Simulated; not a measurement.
# CH3F3GeS at 2 levels of theory: results, times and hardware

CH3F3GeS has 9 atoms, and is taken here with a charge of −1 and with spin multiplicity 2. A run at the HSE06-D3(BJ)-ATM/pcseg-2 level (239 basis functions) needed 11 s, on 4 threads of an Arm Neoverse V2. Every run below took under a minute.

Neighbour distances: Ge–S 2.16 Å, Ge–F 1.71 Å, C–S 1.82 Å, C–H 1.09 Å. Single points, run with an electronic-structure code. Settings: unrestricted. Each one ran with 4 threads of an Arm Neoverse V2.
- HSE06-D3(BJ)-ATM (pcseg-2, 239 functions): 11 s; energy −2814.21267 hartree
- ωB97 (aug-cc-pVDZ, 182 functions; density fitting; also forces): 29 s; energy −2814.89178 hartree

No cost ratio is given, since the runs differ in settings.

The HSE06-D3(BJ)-ATM/pcseg-2 run was launched with `dft run in.yaml --threads 4 --pin off --events-out ev --progress --plain --max-ram 11315MiB`.

Each time is the wall time of a single run on a shared host, where other jobs can slow it. The times of the program are those of a development build of December 2026. Unless noted, its times include a search for a lower state from other starts. The results hold for the settings shown, and need not be converged.
